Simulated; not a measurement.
# How long does r²SCAN take for Zr6In2O15?

The system is a periodic cell of composition Zr6In2O15. A relaxation of cell and atoms at the r²SCAN level (23 atoms, 2×4×4 k mesh) needed 1.9 min, on 8 threads of an Intel Xeon 6975P-C (Granite Rapids). Every run below took under five minutes.

Starting cell: 23 atoms, space group P2, edges of 10.124, 5.062 and 5.203 Å, angles of 90°, 11.59 Å³ per atom. Relaxations of cell and atoms, run with an electronic-structure code. Settings: a 2×4×4 k mesh; no spin polarisation. Each run used 8 threads of an Intel Xeon 6975P-C (Granite Rapids).

| Method | Basis | Relaxed volume (Å³/atom) | Gap (eV) | Wall time |
| --- | --- | --- | --- | --- |
| PBE | PAW (an earlier set), 420 eV | 12.22 | 1.93 | 47 s |
| PBEsol | PAW (an earlier set), 420 eV | 11.72 | 2.07 | 60 s |
| r²SCAN | PAW (an earlier set), 500 eV | 11.86 | 2.66 | 1.9 min |

No ratio to PBE is drawn for r²SCAN, since the runs differ in settings.

The r²SCAN run was launched with `dft run input.yaml --threads 8 --pin off --max-ram 24576MiB --backend cpu --events-out ev --progress --plain --runs-dir out`.

Times are wall-clock times, each measured once on a shared host, where other jobs can slow it. The times of the program are those of a development build of December 2026. Gaps are read on the k mesh, which can miss the band edges. The results hold for the settings shown, and need not be converged.
